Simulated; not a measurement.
How long does HSE06 take for Mg5Zn3O8?

The system is a periodic cell of composition Mg5Zn3O8. A run at the HSE06 level (96 atoms, 1×1×1 shifted k mesh) took 90 s, on one NVIDIA H100 GPU and 4 threads of an AMD EPYC 7R13 (Zen 3). Every run below took under five minutes.

Cell: 96 atoms, space group P1, edges of 9.791, 11.306 and 10.270 Å, angles of 90°, 11.84 Å³ per atom. Single point with forces, populations and analysis of states, run with an electronic-structure code. Settings: plane waves to 420 eV with PAW; a 1×1×1 shifted k mesh; no spin polarisation; symmetry off. HSE06 took 90 s on one NVIDIA H100 GPU and 4 threads of an AMD EPYC 7R13 (Zen 3). Result: gap 4.74 eV, largest force 0.169 eV/Å.

Starting cell: 96 atoms, space group P1, edges of 9.824, 11.343 and 10.194 Å, angles of 90°, 11.83 Å³ per atom. Relaxation of the atoms and part of the cell, run with an electronic-structure code. Further output: populations. Settings: plane waves to 420 eV with PAW; a 1×1×1 shifted k mesh; no spin polarisation; symmetry off. PBEsol took 38 s on one NVIDIA H100 GPU and 4 threads of an AMD EPYC 7R13 (Zen 3). Result: relaxed volume 11.84 Å³/atom, gap 2.94 eV.

The HSE06 run was launched with:
    dft run in.yaml --threads 4 --pin off --max-ram 61750MiB --runs-dir r --events-out ev --progress --plain --backend cuda --devices 0, --max-vram 37GiB

Each time is the wall time of a single run on a shared host, where other jobs can slow it. Other jobs may have used the GPU too. The times of the program are those of a development build of December 2026. Gaps are read on the k mesh, which can miss the band edges. The results hold for the settings shown, and need not be converged.
